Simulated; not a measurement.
# Timings for SnSi2H4F: HF and r²SCAN

SnSi2H4F (SMILES [F][Sn](=[SiH2])[SiH2+]) has 8 atoms, and is taken here with a charge of +1 and with spin multiplicity 1. A run at the r²SCAN-D4/def2-SVP level (96 basis functions) took 6.3 s, on 1 thread of an Arm Neoverse N1. Every run below took under ten seconds.

Neighbour distances: Sn–Si 2.88 to 2.89 Å, Sn–F 2.08 Å, Si–H 1.49 Å. Single points, run with an electronic-structure code. Each one ran with 1 thread of an Arm Neoverse N1.
- r²SCAN-D4 (def2-SVP, 96 functions; no search from other starts; core potential): 6.3 s; energy −894.88672 hartree, HOMO–LUMO gap 1.59 eV
- HF (STO-3G, 54 functions): 1.6 s; energy −6634.55144 hartree

No cost ratio is given, since the runs differ in settings.

The r²SCAN-D4/def2-SVP run was launched with `dft run input.yaml --threads 1 --pin off --max-ram 2610MiB --events-out events.jsonl --progress --plain --runs-dir runs`.

Each time is the wall time of a single run on a shared host, where other jobs can slow it. The program was a development build of December 2026, and later builds may differ in speed. Unless noted, its times include a search for a lower state from other starts. The results hold for the settings shown, and need not be converged.
